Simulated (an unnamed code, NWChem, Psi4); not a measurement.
# How long does CCSD(T) take for BH3O3?

BH3O3 (SMILES OB(O)O) has 7 atoms, and is taken here as neutral and with spin multiplicity 1. A run at the CCSD(T)/def2-TZVPP level (166 basis functions) needed 10 s in the unnamed code, on 8 threads of an Arm Neoverse V2.

Neighbour distances: B–O 1.37 Å, O–H 0.96 Å. The geometry need not be a minimum. Single points, computed with the unnamed code.

| Method | Basis | Energy (hartree) | Correlation energy (hartree) | HOMO–LUMO gap (eV) | Wall time | Hardware | Notes |
| --- | --- | --- | --- | --- | --- | --- | --- |
| BLYP-D4 | def2-TZVPP (166 functions) | −252.57033 | – | – | 0.50 s | 8 threads, Arm Neoverse V2 |  |
| PBE-D4 | def2-TZVPP (166 functions) | −252.33267 | – | – | 0.45 s | 8 threads, Arm Neoverse V2 |  |
| B97M-V | def2-TZVPP (166 functions) | −252.55135 | – | – | 1.6 s | 8 threads, Arm Neoverse V2 |  |
| r²SCAN-D4 | def2-TZVPP (166 functions) | −252.48568 | – | – | 0.96 s | 8 threads, Arm Neoverse V2 |  |
| HF | aug-cc-pVDZ (119 functions) | −251.23726 | – | 14.80 | 0.84 s | 1 thread, AMD EPYC 9R45 (Zen 5) | also forces |
| B3LYP-D4 | def2-TZVPP (166 functions) | −252.62274 | – | – | 0.66 s | 8 threads, Arm Neoverse V2 |  |
| PBE0-D4 | def2-TZVPP (166 functions) | −252.33804 | – | 9.92 | 0.61 s | 8 threads, Arm Neoverse V2 |  |
| ωB97M-V | def2-TZVPP (166 functions) | −252.53672 | – | – | 1.7 s | 8 threads, Arm Neoverse V2 |  |
| B2PLYP | def2-TZVPP (166 functions) | −252.44593 | – | – | 1.0 s | 8 threads, Arm Neoverse V2 | 4 frozen orbitals |
| MP2 | def2-QZVPP | −252.20536 | −0.87949 | – | 3.1 s | 8 threads, Arm Neoverse V2 | 4 frozen orbitals |
| RPA@PBE | def2-TZVPP (166 functions) | −252.51027 | −1.23907 | – | 1.1 s | 8 threads, Arm Neoverse V2 | 4 frozen orbitals |
| CCSD(T) | def2-TZVPP (166 functions) | −252.16539 | −0.85166 | – | 10 s | 8 threads, Arm Neoverse V2 | 4 frozen orbitals |
| CCSD(T) | def2-QZVPP | −252.23984 | −0.91397 | – | 11 s | 1 × NVIDIA H100 + 2 threads, AMD EPYC 7R13 (Zen 3) | 4 frozen orbitals |

With matching settings and hardware, B2PLYP/def2-TZVPP took about 0.65 times as long as B97M-V/def2-TZVPP, RPA@PBE/def2-TZVPP about 0.71 times and CCSD(T)/def2-TZVPP about 6.4 times. A ratio under one can come from fewer iterations or a quieter host. No ratio to B97M-V/def2-TZVPP is drawn for some of the others, because of different hardware or settings or a very short run. MP2/def2-QZVPP gives 96 % of the correlation energy of CCSD(T)/def2-QZVPP.

Another geometry was used too. Neighbour distances: B–O 1.36 to 1.38 Å, O–H 0.96 Å. Single points, computed with Psi4 1.11. Settings: def2-SVPD (113 functions).

| Method | Energy (hartree) | Correlation energy (hartree) | HOMO–LUMO gap (eV) | Dipole (D) | Hardware | Notes |
| --- | --- | --- | --- | --- | --- | --- |
| BLYP | −252.27642 | – | 6.30 | 2.88 | 1 thread, Intel Xeon 6975P-C (Granite Rapids) |  |
| r²SCAN | −252.19291 | – | 7.55 | 2.95 | 1 thread, Intel Xeon Platinum 8259CL (Cascade Lake) |  |
| HF | −251.01700 | – | 15.09 | 3.21 | 1 thread, Intel Xeon 6975P-C (Granite Rapids) |  |
| ωB97X-V | −252.24013 | – | 12.93 | 3.01 | 1 thread, Intel Xeon 6975P-C (Granite Rapids) |  |
| B2PLYP | −252.11267 | – | – | – | 1 thread, Intel Xeon Platinum 8259CL (Cascade Lake) | 4 frozen orbitals; density fitting for correlation |
| MP2 | −251.68716 | −0.67016 | – | – | 1 thread, Intel Xeon 6975P-C (Granite Rapids) | 4 frozen orbitals |
| MP3 | −251.69387 | −0.67687 | – | – | 1 thread, Intel Xeon 6975P-C (Granite Rapids) | 4 frozen orbitals |
| CCSD | −251.70281 | −0.68581 | – | – | 1 thread, AMD EPYC 9R45 (Zen 5) | 4 frozen orbitals |

MP2 gives 98 % of the correlation energy of CCSD.

The geometry is the same as just above. Single points, computed with NWChem 7.3.0. Settings: def2-SVPD (113 functions).

| Method | Energy (hartree) | Correlation energy (hartree) | HOMO–LUMO gap (eV) | Dipole (D) | Hardware | Notes |
| --- | --- | --- | --- | --- | --- | --- |
| BLYP | −252.27642 | – | 6.30 | 2.88 | 1 thread, Intel Xeon Platinum 8375C (Ice Lake) | also forces |
| r²SCAN | −252.19288 | – | – | – | 1 thread, Intel Xeon Platinum 8375C (Ice Lake) | also forces |
| HF | −251.01700 | – | 15.09 | 3.21 | 1 thread, Intel Xeon Platinum 8488C (Sapphire Rapids) | also forces |
| B3LYP | −252.33061 | – | – | 2.97 | 1 thread, Intel Xeon Platinum 8375C (Ice Lake) | also forces |
| B2PLYP | −252.11267 | – | – | – | 1 thread, AMD EPYC 7R43 (Zen 3) | 4 frozen orbitals |
| MP2 | −251.68716 | −0.67016 | – | – | 1 thread, Intel Xeon Platinum 8488C (Sapphire Rapids) | 4 frozen orbitals; also forces |
| CCSD(T) | −251.72135 | −0.70436 | – | – | 1 thread, Intel Xeon Platinum 8488C (Sapphire Rapids) | 4 frozen orbitals |

MP2 gives 95 % of the correlation energy of CCSD(T).

Another geometry was used too. Neighbour distances: B–O 1.36 Å, O–H 0.96 Å. Single points, run with the unnamed code.

| Method | Basis | Energy (hartree) | Wall time | Hardware | Notes |
| --- | --- | --- | --- | --- | --- |
| PBE-D4 | def2-TZVPP (166 functions) | −252.33260 | 1.1 s | 2 threads, AMD EPYC 7R13 (Zen 3) | also forces |
| ωB97M-V | def2-QZVPP | −252.55078 | 6.0 s | 1 × NVIDIA H100 + 2 threads, AMD EPYC 7R13 (Zen 3) | also forces |
| MP2 | def2-QZVPP | −252.20529 | 3.0 s | 1 × NVIDIA H100 + 2 threads, AMD EPYC 7R13 (Zen 3) |  |

No ratio to PBE-D4/def2-TZVPP is drawn for ωB97M-V/def2-QZVPP or MP2/def2-QZVPP, since the runs differ in hardware and settings.

The CCSD(T)/def2-TZVPP run was launched with `dft run in.yaml --threads 8 --pin off --events-out ev --progress --plain --max-ram 19148MiB`.

Times are wall-clock times, each measured once on a host shared with other jobs, which makes it rough. Other jobs may have used the GPU too. The unnamed code was a development build of December 2026, and later builds may differ in speed. Unless noted, its times include a search for a lower state from other starts. The results hold for the settings shown, and need not be converged.
